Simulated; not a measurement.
# Timings for Ge2Sb: PBE, PBE0 and more

Ge2Sb has 3 atoms, and is taken here with a charge of +1 and with spin multiplicity 3, which need not be its ground state. A run at the PBE0-D4/def2-TZVP level (146 basis functions) needed 6.0 s, on 4 threads of an Arm Neoverse V1. Every run below took under ten seconds.

Neighbour distances: Ge–Sb 2.54 to 2.55 Å, Ge–Ge 2.58 Å. Single points, computed with an electronic-structure code. Settings: def2-TZVP (146 functions); unrestricted; no search from other starts; core potential. Each run used 4 threads of an Arm Neoverse V1.
- PBE-D4 (started from an earlier run): 2.5 s; energy −4393.37603 hartree
- r²SCAN-D4 (started from an earlier run): 6.5 s; energy −4394.06285 hartree
- PBE0-D4: 6.0 s; energy −4393.47706 hartree

No ratio to PBE-D4 is drawn for r²SCAN-D4 or PBE0-D4, because of different settings or a start from an earlier run.

The PBE0-D4 run was launched with `dft run in.yaml --threads 4 --pin off --events-out ev --progress --plain --max-ram 3916MiB`.

Each time is the wall time of a single run on a shared host, where other jobs can slow it. The program was a development build of December 2026, and later builds may differ in speed. Results belong to these settings; their convergence is not shown here.
